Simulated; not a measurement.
# How long does r²SCAN take for CH3CuN?

CH3CuN has 6 atoms, and is taken here as neutral and with spin multiplicity 2. A run at the r²SCAN-D4/def2-SVP level (74 basis functions) took 2.0 s, on 1 thread of an Intel Xeon 6975P-C (Granite Rapids). Every run below took under ten seconds.

Neighbour distances: Cu–N 1.83 Å, C–N 1.16 Å, Cu–H 1.52 Å. No bond of normal length joins CHCuN, H and H, which come within 0.79 Å. Single points, computed with an electronic-structure code. Settings: unrestricted. Each run used 1 thread of an Intel Xeon 6975P-C (Granite Rapids).
- r²SCAN-D4 (def2-SVP, 74 functions; no search from other starts): 2.0 s; energy −1734.67977 hartree
- HF (STO-3G, 31 functions): 2.5 s; energy −1713.28074 hartree

No cost ratio is given, since the runs differ in settings. ⟨S²⟩ of the unrestricted determinant reaches 1.83, against 0.75 for a pure spin state.

The r²SCAN-D4/def2-SVP run was launched with `dft run input.yaml --threads 1 --pin off --max-ram 2610MiB --events-out events.jsonl --progress --plain --runs-dir runs`.

Times are wall-clock times, each measured once on a shared host, where other jobs can slow it. The program was a development build of December 2026, and later builds may differ in speed. Unless noted, its times include a search for a lower state from other starts. Results belong to these settings; their convergence is not shown here.
